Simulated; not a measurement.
# The cost of calculations on C2H10BrNSi2

C2H10BrNSi2 (SMILES CN(C[SiH3])[SiH2]Br) has 16 atoms, and is taken here as neutral and with spin multiplicity 1. A run at the CCSD(T)/def2-SVP level (160 basis functions) needed 44 s, on 4 threads of an Arm Neoverse V1. Every run below took under a minute.

Neighbour distances include: Si–Br 2.27 Å, Si–N 1.73 Å, Si–C 1.93 Å, C–N 1.45 to 1.46 Å. Single points, run with an electronic-structure code. Hardware for each run: 4 threads of an Arm Neoverse V1.

| Method | Basis | Energy (hartree) | Correlation energy (hartree) | Wall time | Notes |
| --- | --- | --- | --- | --- | --- |
| MP2 | def2-TZVPP (365 functions) | −3287.50494 | −1.09110 | 12 s | 22 frozen orbitals |
| CCSD(T) | def2-SVP (160 functions) | −3286.73111 | −0.98893 | 44 s | 22 frozen orbitals |

No ratio is drawn from the two times, since the runs differ in settings.

Another geometry was used too. Neighbour distances include: Si–Br 2.21 Å, Si–N 1.71 Å, Si–C 1.91 Å, C–N 1.44 to 1.45 Å. Single point, computed with an electronic-structure code. Settings: def2-SVP (160 functions); no search from other starts. r²SCAN-D4 took 2.6 s on 4 threads of an Arm Neoverse V1. Result: energy −3289.42570 hartree.

The CCSD(T)/def2-SVP run was launched with `dft run input.yaml --threads 4 --pin off --max-ram 7830MiB --events-out events.jsonl --progress --plain --runs-dir runs`.

Times are wall-clock times, each measured once on a shared host, where other jobs can slow it. The times of the program are those of a development build of December 2026. Unless noted, its times include a search for a lower state from other starts. Results belong to these settings; their convergence is not shown here.
